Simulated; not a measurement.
# What PBE and B3LYP cost for BPN2H8

BPN2H8 has 12 atoms, and is taken here as neutral and with spin multiplicity 1. A geometry optimisation at the B3LYP-D4/6-31G* level (80 basis functions) took 51 s, on 1 thread of an Arm Neoverse V1. Every run below took under five minutes.

Neighbour distances at the start include: B–P 1.92 Å, B–N 1.40 Å, P–H 1.42 to 1.43 Å, N–H 1.01 to 1.04 Å. No bond of normal length joins BPNH5 and NH3, which come within 2.08 Å. Geometry optimisation, run with an electronic-structure code. Settings: 6-31G* (80 functions). B3LYP-D4 took 51 s on 1 thread of an Arm Neoverse V1. Result: energy −480.55799 hartree, dipole 2.98 D.

Neighbour distances at the start include: B–P 1.92 Å, B–N 1.40 Å, P–H 1.43 to 1.44 Å, N–H 1.02 to 1.04 Å. No bond of normal length joins BPNH5 and NH3, which come within 2.01 Å. Geometry optimisation, computed with an electronic-structure code. Settings: 6-31G* (80 functions). PBE-D4 took 59 s on 2 threads of an Arm Neoverse V1. Result: energy −480.18582 hartree, dipole 5.15 D.

The B3LYP-D4 run was launched with `dft run input.yaml --threads 1 --pin off --max-ram 2048MiB --backend cpu --events-out ev --progress --plain --runs-dir out`.

Times are wall-clock times, each measured once on a host shared with other jobs, which makes it rough. The program was a development build of December 2026, and later builds may differ in speed. Unless noted, its times include a search for a lower state from other starts. The results hold for the settings shown, and need not be converged.
